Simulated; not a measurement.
# How long does r²SCAN take for W2C?

The system is a slab of composition W2C. A run at the r²SCAN level (3 atoms, 18×18×1 k mesh) finished in 90 s, on 1 thread of an Intel Xeon at 2.5 GHz (Skylake/Cascade Lake). Every run below took under five minutes.

Cell: 3 atoms, edges of 2.857, 2.857 and 30.000 Å, angles of 90°, 90° and 120°. Single points with forces, stress, bands on a path, populations and fields on a grid, computed with an electronic-structure code. Settings: an 18×18×1 k mesh; no spin polarisation. Hardware for each run: 1 thread of an Intel Xeon at 2.5 GHz (Skylake/Cascade Lake).
- PBE-D3(BJ) (plane waves to 420 eV with PAW; also DOS and Bader charges): 2.8 min; no gap, largest force 0.000 eV/Å
- r²SCAN (plane waves to 500 eV with PAW): 90 s; no gap, largest force 0.061 eV/Å

No ratio is drawn from the two times, since the runs differ in settings.

The r²SCAN run was launched with `dft run input.yaml --threads 1 --pin off --max-ram 2560MiB --backend cpu --events-out ev --progress --plain --runs-dir out`.

Times are wall-clock times, each measured once on a shared host, where other jobs can slow it. The program was a development build of December 2026, and later builds may differ in speed. The results hold for the settings shown, and need not be converged.
